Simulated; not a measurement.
# BSi63H: results and run times by method

The system is a supercell of composition BSi63H with a charge of −1 per cell. A run at the HSE06 level (65 atoms, 1×1×1 shifted k mesh) finished in 7.6 min, on 7 threads of an Arm Neoverse V2. Every run below took under ten minutes.

Cell: 65 atoms, edges of 10.866 Å, angles of 90°, 19.74 Å³ per atom. Single point with forces, populations and analysis of states, computed with an electronic-structure code. Settings: plane waves to 420 eV with PAW; a 1×1×1 shifted k mesh; spin-polarised; symmetry off. HSE06 took 7.6 min on 7 threads of an Arm Neoverse V2. Result: largest force 0.171 eV/Å.

At one k point in this cell, the results of HSE06 may be off.

Starting cell: 65 atoms, edges of 10.866 Å, angles of 90°, 19.74 Å³ per atom. Its atoms' positions may differ from those above. Relaxation of the atoms, run with an electronic-structure code. Further output: populations. Settings: plane waves to 420 eV with PAW; a 1×1×1 shifted k mesh; spin-polarised; symmetry off. PBEsol took 97 s on 7 threads of an Arm Neoverse V2. Result: gap 0.10 eV, net moment 0.99 μB.

The HSE06 run was launched with `dft run in.yaml --threads 7 --pin off --max-ram 26600MiB --runs-dir r --events-out ev --progress --plain`.

Times are wall-clock times, each measured once on a host shared with other jobs, which makes it rough. The times of the program are those of a development build of December 2026. With spin, its times can include a search for a lower state. Gaps lie between the cell's highest filled and lowest empty level on the k mesh. The results hold for the settings shown, and need not be converged.
